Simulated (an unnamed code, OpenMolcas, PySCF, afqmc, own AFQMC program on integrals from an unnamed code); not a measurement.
# How long does CCSDT(Q) take for CuHO?

CuHO has 3 atoms, and is taken here as neutral and with spin multiplicity 1. A run at the CCSDT(Q)/def2-SVP level (50 basis functions) needed 2.1 min in the unnamed code, on 1 thread of an Arm Neoverse V1. Every run below took under five minutes.

Neighbour distances: Cu–O 1.79 Å, O–H 0.96 Å. Single points, run with the unnamed code.

| Method | Basis | Energy (hartree) | Correlation energy (hartree) | Wall time | Hardware | Notes |
| --- | --- | --- | --- | --- | --- | --- |
| PBE | def2-SVP (50 functions) | −1715.68693 | – | 7.0 s | 1 thread, Arm Neoverse V1 | unrestricted |
| r²SCAN | def2-SVP (50 functions) | −1715.96068 | – | 8.5 s | 1 thread, Arm Neoverse V1 | unrestricted |
| HF | def2-SVP (50 functions) | −1714.06146 | – | 3.0 s | 1 thread, Arm Neoverse V1 | unrestricted |
| B3LYP | def2-SVP (50 functions) | −1716.06205 | – | 2.9 s | 1 thread, Arm Neoverse V1 | unrestricted |
| PBE0 | def2-SVP (50 functions) | −1715.68785 | – | 2.7 s | 1 thread, Arm Neoverse V1 | unrestricted |
| ωB97M-V | def2-SVP (50 functions) | −1715.89890 | – | 11 s | 1 thread, Arm Neoverse V1 | unrestricted |
| B2PLYP | def2-SVP (50 functions) | −1715.61369 | – | 6.5 s | 1 thread, Arm Neoverse V1 | 10 frozen orbitals; unrestricted |
| MP2 | STO-3G (24 functions) | −1694.95183 | −0.08240 | 8.0 s | 1 thread, Arm Neoverse V1 | 10 frozen orbitals; unrestricted; also forces |
| RPA@PBE | def2-SVP (50 functions) | −1714.69529 | −0.68311 | 9.5 s | 1 thread, Arm Neoverse V1 | 10 frozen orbitals; unrestricted |
| CCSD(T) | def2-SVP (50 functions) | −1714.54260 | −0.48809 | 29 s | 1 thread, Arm Neoverse V1 | 10 frozen orbitals; unrestricted |
| CCSD(T) | def2-TZVPP (109 functions) | −1715.11206 | −0.72093 | 4.8 s | 1 × NVIDIA H100 + 2 threads, AMD EPYC 7R13 (Zen 3) | 10 frozen orbitals |
| CCSDT(Q) | def2-SVP (50 functions) | −1714.54238 | −0.48786 | 2.1 min | 1 thread, Arm Neoverse V1 | 10 frozen orbitals; unrestricted |

No ratio to PBE/def2-SVP is drawn for the higher levels, because of different hardware or settings or searches for a lower state. Some correlated runs don't start from the lowest Hartree–Fock determinant. ⟨S²⟩ of the unrestricted determinant reaches 1.01, against 0.00 for a pure spin state. CCSDT(Q)/def2-SVP lies 0.22 millihartree above CCSD(T)/def2-SVP. The T1 diagnostic reaches 0.047, so coupled cluster is less dependable here than usual.

Neighbour distances: Cu–O 1.79 Å, O–H 0.96 Å. Single point, run with afqmc (an in-house AFQMC program). Settings: def2-TZVP (82 functions); unrestricted; 18 correlated electrons; integrals made beforehand. AFQMC/HF (phaseless, with the HF trial state; statistical error 2.19 millihartree) result: energy −1715.05188 hartree.

Another geometry was used too. Neighbour distances: Cu–O 1.78 Å, O–H 0.96 Å. The geometry need not be a minimum. Single points, run with PySCF 2.14.0. Each run used 1 thread of an Intel Xeon at 2.5 GHz (Skylake/Cascade Lake).

| Method | Basis | Energy (hartree) | Correlation energy (hartree) | HOMO–LUMO gap (eV) | Dipole (D) | Notes |
| --- | --- | --- | --- | --- | --- | --- |
| PBE | cc-pVTZ (112 functions) | −1716.08978 | – | 1.63 | 3.05 |  |
| r²SCAN | cc-pVTZ (112 functions) | −1716.35207 | – | 2.07 | 3.38 |  |
| B3LYP | cc-pVTZ (112 functions) | −1716.45882 | – | 3.58 | 3.60 |  |
| MP2 | DZP (63 functions) | −1715.03366 | −0.74900 | – | – | 6 frozen orbitals; density fitting with def2-universal-jkfit |
| CCSD(T) | cc-pVTZ (112 functions) | −1715.50927 | −1.08460 | – | – | 6 frozen orbitals |

The geometry is the same as just above. Single points, run with OpenMolcas 26.06. Settings: cc-pVTZ (112 functions). Each run used 1 thread of an Arm Neoverse V1.

| Method | Energy (hartree) | Correlation energy (hartree) | HOMO–LUMO gap (eV) | Dipole (D) | Notes |
| --- | --- | --- | --- | --- | --- |
| PBE | −1716.08976 | – | 1.63 | 3.05 | also forces |
| r²SCAN | −1716.35197 | – | 2.07 | 3.38 | also forces |
| HF | −1714.42467 | – | 10.29 | 5.36 | also forces |
| B3LYP | −1716.45881 | – | 3.58 | 3.60 | also forces |
| B2PLYP | −1716.20448 | – | – | – | 6 frozen orbitals |
| MP2 | −1715.59956 | −1.17489 | – | – | 6 frozen orbitals |

The CCSDT(Q)/def2-SVP run was launched with `dft run in.yaml --threads 1 --pin off --events-out ev --progress --plain --max-ram 2393MiB`.

Each time is the wall time of a single run on a host shared with other jobs, which makes it rough. Other jobs may have used the GPU too. The unnamed code was a development build of December 2026, and later builds may differ in speed. Unless noted, its times include a search for a lower state from other starts. Results belong to these settings; their convergence is not shown here.
